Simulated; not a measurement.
# How long does r²SCAN take for SiPH2F2?

SiPH2F2 (SMILES F.F[Si][PH]) has 6 atoms, and is taken here as neutral and with spin multiplicity 2. A run at the r²SCAN-D4/def2-SVP level (74 basis functions) finished in 14 s, on 1 thread of an AMD EPYC (Zen 3). Every run below took under a minute.

Neighbour distances: Si–P 2.21 Å, Si–F 1.66 Å, P–H 1.40 Å, F–H 0.94 Å. No bond of normal length joins SiPHF and HF, which come within 1.79 Å. Single points, computed with an electronic-structure code. Settings: unrestricted. Each one ran with 1 thread of an AMD EPYC (Zen 3).

| Method | Basis | Energy (hartree) | Wall time | Notes |
| --- | --- | --- | --- | --- |
| r²SCAN-D4 | def2-SVP (74 functions) | −831.21109 | 14 s | no search from other starts |
| HF | STO-3G (30 functions) | −819.65860 | 2.3 s |  |

No cost ratio is given, since the runs differ in settings.

The r²SCAN-D4/def2-SVP run was launched with `dft run input.yaml --threads 1 --pin off --max-ram 2610MiB --events-out events.jsonl --progress --plain --runs-dir runs`.

Each time is the wall time of a single run on a shared host, where other jobs can slow it. The times of the program are those of a development build of December 2026. Unless noted, its times include a search for a lower state from other starts. Results belong to these settings; their convergence is not shown here.
